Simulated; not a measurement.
# How long does r²SCAN take for SnSi2O?

SnSi2O has 4 atoms, and is taken here as neutral and with spin multiplicity 1. A run at the r²SCAN-D4/def2-SVP level (76 basis functions) needed 3.3 s, on 1 thread of an Arm Neoverse V2. Every run below took under ten seconds.

Neighbour distances: Sn–Si 2.49 to 3.12 Å, Sn–O 2.28 Å, Si–Si 2.35 Å, Si–O 1.58 Å. Single points, computed with an electronic-structure code. Each run used 1 thread of an Arm Neoverse V2.
- r²SCAN-D4 (def2-SVP, 76 functions; no search from other starts; core potential): 3.3 s; energy −868.22629 hartree, HOMO–LUMO gap 1.08 eV
- HF (STO-3G, 50 functions): 1.4 s; energy −6608.20248 hartree

No ratio is drawn from the two times, since the runs differ in settings.

The r²SCAN-D4/def2-SVP run was launched with `dft run input.yaml --threads 1 --pin off --max-ram 2610MiB --events-out events.jsonl --progress --plain --runs-dir runs`.

Times are wall-clock times, each measured once on a host shared with other jobs, which makes it rough. The times of the program are those of a development build of December 2026. Unless noted, its times include a search for a lower state from other starts. Results belong to these settings; their convergence is not shown here.
